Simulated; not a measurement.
# What HF and r²SCAN cost for AlSi2H2Te

AlSi2H2Te (SMILES [Te][Si]1=[Si+][AlH2-]1) has 6 atoms, and is taken here as neutral and with spin multiplicity 2. A run at the r²SCAN-D4/def2-SVP level (90 basis functions) finished in 5.7 s, on 2 threads of an Arm Neoverse V2.

Neighbour distances: Si–Te 2.37 Å, Si–Si 2.26 Å, Al–Si 2.42 to 2.57 Å, Al–H 1.59 Å. Single points, computed with an electronic-structure code. Settings: unrestricted. Hardware for each run: 2 threads of an Arm Neoverse V2.
- r²SCAN-D4 (def2-SVP, 90 functions; no search from other starts; core potential): 5.7 s; energy −1090.35448 hartree
- HF (STO-3G, 56 functions): 10 s; energy −7358.40715 hartree

No ratio is drawn from the two times, since the runs differ in settings. ⟨S²⟩ of the unrestricted determinant reaches 1.58, against 0.75 for a pure spin state.

The r²SCAN-D4/def2-SVP run was launched with `dft run input.yaml --threads 2 --pin off --max-ram 4350MiB --events-out events.jsonl --progress --plain --runs-dir runs`.

Times are wall-clock times, each measured once on a shared host, where other jobs can slow it. The times of the program are those of a development build of December 2026. Unless noted, its times include a search for a lower state from other starts. The results hold for the settings shown, and need not be converged.
